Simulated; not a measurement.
Ga14GeN16 at 3 levels of theory: results, times and hardware

The system is a supercell of composition Ga14GeN16 with a charge of −1 per cell. A run at the HSE06 level (31 atoms, 1×1×1 shifted k mesh) took 63 s, on one NVIDIA H100 GPU and 2 threads of an AMD EPYC 7R13 (Zen 3), building on an earlier run. Every run below took under five minutes.

Cell: 31 atoms, edges of 6.437, 6.437 and 10.487 Å, angles of 90°, 90° and 120°, 12.14 Å³ per atom. Single points with forces, run with an electronic-structure code. Settings: a 1×1×1 shifted k mesh; spin-polarised; total moment held. Each one ran with one NVIDIA H100 GPU and 2 threads of an AMD EPYC 7R13 (Zen 3).

Method  Basis                         Gap (eV)  Largest force (eV/Å)  Net moment (μB)  Wall time  Notes
PBE     PAW (an earlier set), 550 eV  0.49      0.024                 1.00             6.5 s
r²SCAN  PAW (an earlier set), 500 eV  0.82      0.355                 1.00             8.1 s
HSE06   PAW (an earlier set), 420 eV  1.74      0.440                 1.00             63 s       started from an earlier run; also populations, field gradients and analysis of states

No ratio to PBE is drawn for r²SCAN or HSE06, since the runs differ in settings. At one k point in this cell, the results of HSE06 may be off.

Times are wall-clock times, each measured once on a shared host, where other jobs can slow it. Other jobs may have used the GPU too. The program was a development build of December 2026, and later builds may differ in speed. With spin, its times can include a search for a lower state. Gaps lie between the cell's highest filled and lowest empty level on the k mesh. The 1×1×1 mesh is coarse, and a denser one would cost more. Results belong to these settings; their convergence is not shown here.
